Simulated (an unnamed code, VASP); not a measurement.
# What r²SCAN cost for Cd2Sb3As

The system is a crystal of composition Cd2Sb3As. A relaxation of cell and atoms at the r²SCAN+rVV10 level (6 atoms, 8×4×4 k mesh) needed 1.9 h in VASP, with 1 MPI rank on an Intel Xeon.

Starting cell: 6 atoms, space group Pmm2, edges of 3.051, 5.653 and 8.558 Å, angles of 90°, 24.60 Å³ per atom. Relaxation of cell and atoms, computed with VASP 6.6.1. Settings: plane waves to 550 eV with PAW (As, Cd, Sb); an 8×4×4 k mesh; no spin polarisation. r²SCAN+rVV10 took 1.9 h with 1 MPI rank on an Intel Xeon. Result: relaxed volume 25.34 Å³/atom, no gap.

The time of r²SCAN+rVV10 includes a first relaxation with PBE, which took 21 min.

Starting cell: 6 atoms, space group Pmm2, edges of 4.351, 4.812 and 8.220 Å, angles of 90°, 28.68 Å³ per atom. Relaxation of cell and atoms, computed with the unnamed code. Settings: plane waves to 420 eV with PAW; a 6×4×4 k mesh; no spin polarisation; PBEsol. Result: relaxed volume 24.60 Å³/atom, no gap.

Each step of the r²SCAN+rVV10 run was launched with `mpirun -np 1 vasp_std > vasp.out`.

Each time is the wall time of a single run on a host shared with other jobs, which makes it rough. Results belong to these settings; their convergence is not shown here.
